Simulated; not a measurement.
# C3H7Ge: results and run times by method

C3H7Ge (SMILES C[C](C)=[GeH]) has 11 atoms, and is taken here as neutral and with spin multiplicity 2. A run at the r²SCAN-D4/def2-SVP level (109 basis functions) took 5.7 s, on 2 threads of an Arm Neoverse V1. Every run below took under ten seconds.

Neighbour distances: Ge–C 1.96 Å, C–C 1.48 to 1.49 Å, Ge–H 1.62 Å, C–H 1.09 Å. Single points, computed with an electronic-structure code. Settings: unrestricted. Hardware for each run: 2 threads of an Arm Neoverse V1.
- r²SCAN-D4 (def2-SVP, 109 functions; no search from other starts): 5.7 s; energy −2195.02104 hartree
- HF (STO-3G, 40 functions): 0.71 s; energy −2167.94912 hartree

No ratio is drawn from the two times, since the runs differ in settings.

The r²SCAN-D4/def2-SVP run was launched with `dft run input.yaml --threads 2 --pin off --max-ram 4350MiB --events-out events.jsonl --progress --plain --runs-dir runs`.

Each time is the wall time of a single run on a shared host, where other jobs can slow it. The times of the program are those of a development build of December 2026. Unless noted, its times include a search for a lower state from other starts. Results belong to these settings; their convergence is not shown here.
